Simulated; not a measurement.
Si2H5O3 at 8 levels of theory: results, times and hardware

Si2H5O3 (SMILES O[SiH][SiH](O)O) has 10 atoms, and is taken here as neutral and with spin multiplicity 2. A run at the CCSD(T)/def2-TZVPP level (247 basis functions) took 13 s, on one NVIDIA H100 GPU and 2 threads of an AMD EPYC 7R13 (Zen 3). Every run below took under a minute.

Neighbour distances: Si–Si 2.34 Å, Si–O 1.64 to 1.66 Å, Si–H 1.50 Å, O–H 0.96 Å. Single points, computed with an electronic-structure code. Settings: unrestricted.

Method     Basis                       Energy (hartree)  Correlation energy (hartree)  Dipole (D)  Wall time  Hardware                                            Notes
PBE-D4     def2-TZVPP (247 functions)  −807.35140        –                             1.53        7.0 s      2 threads, AMD EPYC 7R13 (Zen 3)                    also forces
r²SCAN-D4  def2-TZVPP (247 functions)  −807.72674        –                             1.54        15 s       2 threads, AMD EPYC 7R13 (Zen 3)                    also forces
B3LYP-D4   def2-TZVPP (247 functions)  −807.94086        –                             1.53        14 s       2 threads, AMD EPYC 7R13 (Zen 3)                    also forces
PBE0-D4    def2-TZVPP (247 functions)  −807.40576        –                             –           10 s       2 threads, AMD EPYC 7R13 (Zen 3)
ωB97M-V    def2-TZVPP (247 functions)  −807.77112        –                             1.47        35 s       2 threads, AMD EPYC 7R13 (Zen 3)                    also forces
B2PLYP     def2-TZVPP (247 functions)  −807.50018        –                             –           17 s       2 threads, AMD EPYC 7R13 (Zen 3)                    13 frozen orbitals
MP2        def2-QZVPP (461 functions)  −806.64991        −1.01589                      –           7.0 s      1 × NVIDIA H100 + 2 threads, AMD EPYC 7R13 (Zen 3)  13 frozen orbitals
CCSD(T)    def2-TZVPP (247 functions)  −806.60862        −1.00452                      –           13 s       1 × NVIDIA H100 + 2 threads, AMD EPYC 7R13 (Zen 3)  13 frozen orbitals

No ratio to PBE-D4/def2-TZVPP is drawn for the higher levels, because of different hardware or settings or searches for a lower state.

Neighbour distances at the start: Si–Si 2.27 Å, Si–O 1.63 to 1.64 Å, Si–H 1.47 to 1.48 Å, O–H 0.95 Å. Geometry optimisation, run with an electronic-structure code. Settings: def2-TZVP (197 functions); unrestricted. PBE0-D4 took 40 s on one NVIDIA H100 GPU and 2 threads of an AMD EPYC 7R13 (Zen 3). Result: energy −807.40247 hartree, dipole 3.35 D.

The CCSD(T)/def2-TZVPP run was launched with:
    dft run in.yaml --threads 2 --pin off --events-out ev --progress --plain --max-ram 32768MiB --backend cuda --devices 0, --max-vram 18GiB

Times are wall-clock times, each measured once on a host shared with other jobs, which makes it rough. Other jobs may have used the GPU too. The program was a development build of December 2026, and later builds may differ in speed. Unless noted, its times include a search for a lower state from other starts. Results belong to these settings; their convergence is not shown here.
